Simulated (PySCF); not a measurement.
# What ωB97X and M06-2X cost for C3H4F3

C3H4F3 (SMILES F[CH]C(F)CF) has 10 atoms, and is taken here as neutral and with spin multiplicity 2. A run at the M06-2X/def2-TZVP level (210 basis functions) needed 61 s in PySCF, on 1 thread of an Arm Neoverse N1.

Neighbour distances: C–F 1.33 to 1.37 Å, C–C 1.49 to 1.51 Å, C–H 1.09 to 1.11 Å. Single points, computed with PySCF 2.14.0 (with in-house routines). Settings: unrestricted; density fitting. Hardware for each run: 1 thread of an Arm Neoverse N1.
- M06-2X (def2-TZVP, 210 functions): 61 s; energy −416.19234 hartree, dipole 1.55 D
- ωB97X-D3(BJ) (6-31G, 62 functions): 6.2 s; energy −416.13178 hartree, dipole 1.74 D

No cost ratio is given, since the runs differ in settings.

Each time is the wall time of a single run on a shared host, where other jobs can slow it. The results hold for the settings shown, and need not be converged.
